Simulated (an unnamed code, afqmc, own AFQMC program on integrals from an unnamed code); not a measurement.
# How long does CCSD(T) take for Al3H?

Al3H has 4 atoms, and is taken here as neutral and with spin multiplicity 1. A run at the CCSD(T)/def2-QZVPP level (240 basis functions) took 3.8 min in the unnamed code, on 1 thread of an Arm Neoverse V1.

Neighbour distances: Al–Al 2.39 to 2.55 Å, Al–H 1.60 Å. Single points, run with the unnamed code.

| Method | Basis | Energy (hartree) | Correlation energy (hartree) | Wall time | Hardware | Notes |
| --- | --- | --- | --- | --- | --- | --- |
| PBE | cc-pVDZ (59 functions) | −727.41561 | – | 11 s | 1 thread, AMD EPYC 7R13 (Zen 3) | unrestricted |
| r²SCAN | cc-pVDZ (59 functions) | −727.73478 | – | 29 s | 1 thread, AMD EPYC 7R13 (Zen 3) | unrestricted |
| HF | cc-pVDZ (59 functions) | −726.25896 | – | 8.5 s | 1 thread, AMD EPYC 7R13 (Zen 3) | unrestricted |
| B3LYP | cc-pVDZ (59 functions) | −727.87246 | – | 13 s | 1 thread, AMD EPYC 7R13 (Zen 3) | unrestricted |
| PBE0 | cc-pVDZ (59 functions) | −727.47910 | – | 11 s | 1 thread, AMD EPYC 7R13 (Zen 3) | unrestricted |
| ωB97M-V | cc-pVDZ (59 functions) | −727.76403 | – | 14 s | 1 thread, AMD EPYC 7R13 (Zen 3) | unrestricted |
| B2PLYP | cc-pVDZ (59 functions) | −727.45272 | – | 10 s | 1 thread, AMD EPYC 7R13 (Zen 3) | 15 frozen orbitals; unrestricted |
| RPA@PBE | cc-pVDZ (59 functions) | −726.58392 | −0.35708 | 16 s | 1 thread, AMD EPYC 7R13 (Zen 3) | 15 frozen orbitals; unrestricted |
| CCSD(T) | cc-pVDZ (59 functions) | −726.47968 | −0.23566 | 2.0 s | 1 thread, AMD EPYC 7R13 (Zen 3) | 15 frozen orbitals |
| CCSD(T) | def2-QZVPP (240 functions) | −726.55214 | −0.27919 | 3.8 min | 1 thread, Arm Neoverse V1 | 15 frozen orbitals |
| CCSDT(Q) | cc-pVDZ (59 functions) | −726.48306 | −0.23904 | 12 s | 1 thread, AMD EPYC 7R13 (Zen 3) | 15 frozen orbitals |
| CCSDTQ | cc-pVDZ (59 functions) | −726.48301 | −0.23899 | 27 s | 1 × NVIDIA H100 + 2 threads, AMD EPYC 7R13 (Zen 3) | 15 frozen orbitals |

On like hardware and at like settings, CCSDT(Q)/cc-pVDZ took about 5.8 times as long as CCSD(T)/cc-pVDZ. No ratio to CCSD(T)/cc-pVDZ is drawn for CCSDTQ/cc-pVDZ, since the runs differ in hardware. ⟨S²⟩ of the unrestricted determinant reaches 1.21, against 0.00 for a pure spin state. CCSDTQ/cc-pVDZ lies 3.33 millihartree below CCSD(T)/cc-pVDZ.

The geometry is the same as above. Single point, computed with afqmc (an in-house AFQMC program). Settings: cc-pVDZ (59 functions); unrestricted; 10 correlated electrons; integrals made beforehand. AFQMC/CISD (phaseless, with the CISD trial state; statistical error 1.05 millihartree) result: energy −726.47820 hartree.

Another geometry was used too. Neighbour distances: Al–Al 2.41 to 2.56 Å, Al–H 1.61 Å. Single points, run with the unnamed code. Settings: def2-TZVP (117 functions); no search from other starts; started from an earlier run. Each run used 4 threads of an Intel Xeon 6975P-C (Granite Rapids).

| Method | Energy (hartree) | Correlation energy (hartree) | HOMO–LUMO gap (eV) | Wall time | Notes |
| --- | --- | --- | --- | --- | --- |
| PBE-D4 | −727.44171 | – | 0.47 | 0.40 s |  |
| MP2 | −726.47357 | −0.21956 | – | 0.60 s | 15 frozen orbitals |

No ratio is drawn from the two times, because of a start from an earlier run.

The CCSD(T)/def2-QZVPP run was launched with `dft run in.yaml --threads 1 --pin off --events-out ev --progress --plain --max-ram 1843MiB`.

Times are wall-clock times, each measured once on a shared host, where other jobs can slow it. Other jobs may have used the GPU too. The unnamed code was a development build of December 2026, and later builds may differ in speed. Unless noted, its times include a search for a lower state from other starts. The results hold for the settings shown, and need not be converged.
